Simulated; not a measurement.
Timings for CH9GeNSi: PBE, CCSD(T) and more

CH9GeNSi (SMILES N[CH]([SiH3])[GeH3]) has 13 atoms, and is taken here as neutral and with spin multiplicity 1. A run at the CCSD(T)/def2-TZVPP level (278 basis functions) needed 2.9 min, on 4 threads of an Intel Xeon Platinum 8259CL (Cascade Lake). Every run below took under five minutes.

Neighbour distances include: Ge–C 1.97 Å, Si–C 1.88 Å, C–N 1.46 Å, Ge–H 1.54 Å. Single points, run with an electronic-structure code. Each run used 4 threads of an Intel Xeon Platinum 8259CL (Cascade Lake).

Method     Basis                       Energy (hartree)  Correlation energy (hartree)  HOMO–LUMO gap (eV)  Dipole (D)  Wall time  Notes
PBE-D4     def2-TZVPP (278 functions)  −2464.19554       –                             5.13                1.64        3.2 s      also forces
r²SCAN-D4  def2-TZVPP (278 functions)  −2464.69651       –                             5.87                1.65        5.5 s      also forces
B3LYP-D4   def2-TZVPP (278 functions)  −2464.88368       –                             6.90                1.63        6.5 s      also forces
PBE0-D4    def2-TZVPP (278 functions)  −2464.29537       –                             7.37                –           3.9 s
ωB97X-V    def2-TZVPP (278 functions)  −2464.52839       –                             11.73               –           9.0 s
B2PLYP     def2-TZVPP (278 functions)  −2464.21005       –                             –                   –           7.0 s      16 frozen orbitals
MP2        def2-QZVPP (543 functions)  −2463.02498       −1.08969                      –                   –           32 s       16 frozen orbitals
CCSD(T)    def2-TZVPP (278 functions)  −2462.74983       −0.87047                      –                   –           2.9 min    16 frozen orbitals

At the same numerical settings on the same kind of machine, r²SCAN-D4/def2-TZVPP took about 1.7 times as long as PBE-D4/def2-TZVPP, and B3LYP-D4/def2-TZVPP about 2.1 times. No ratio to PBE-D4/def2-TZVPP is drawn for the other higher levels, since the runs differ in settings.

The CCSD(T)/def2-TZVPP run was launched with:
    dft run in.yaml --threads 4 --pin off --events-out ev --progress --plain --max-ram 10444MiB

Times are wall-clock times, each measured once on a shared host, where other jobs can slow it. The program was a development build of December 2026, and later builds may differ in speed. Unless noted, its times include a search for a lower state from other starts. The results hold for the settings shown, and need not be converged.
